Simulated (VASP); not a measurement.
# How long does r²SCAN take for Ti3Si2Br?

The system is a crystal of composition Ti3Si2Br. A run at the r²SCAN level (6 atoms, 10×10×4 k mesh) took 8.7 min in VASP, with 1 MPI rank on an Intel Xeon. Every run below took under ten minutes.

Cell: 6 atoms, space group P4/mmm, edges of 2.993, 2.993 and 10.647 Å, angles of 90°, 15.89 Å³ per atom. Single points with forces and stress, computed with VASP 6.6.1. Settings: a 10×10×4 k mesh; no spin polarisation. Each run used 1 MPI rank on an Intel Xeon.

| Method | Basis | Gap (eV) | Pressure (GPa) | Largest force (eV/Å) | Wall time |
| --- | --- | --- | --- | --- | --- |
| PBE | PAW (Br, Si, Ti_sv), 500 eV | none | 0.0 | 0.002 | 2.1 min |
| r²SCAN | PAW (Br, Si, Ti_sv), 550 eV | none | −0.9 | 0.063 | 8.7 min |

No cost ratio is given, since the runs differ in settings. The time of r²SCAN includes a first step with PBE, which took 2.8 min.

Each step of the r²SCAN run was launched with `mpirun -np 1 vasp_std > vasp.out`.

Each time is the wall time of a single run on a host shared with other jobs, which makes it rough. Results belong to these settings; their convergence is not shown here.
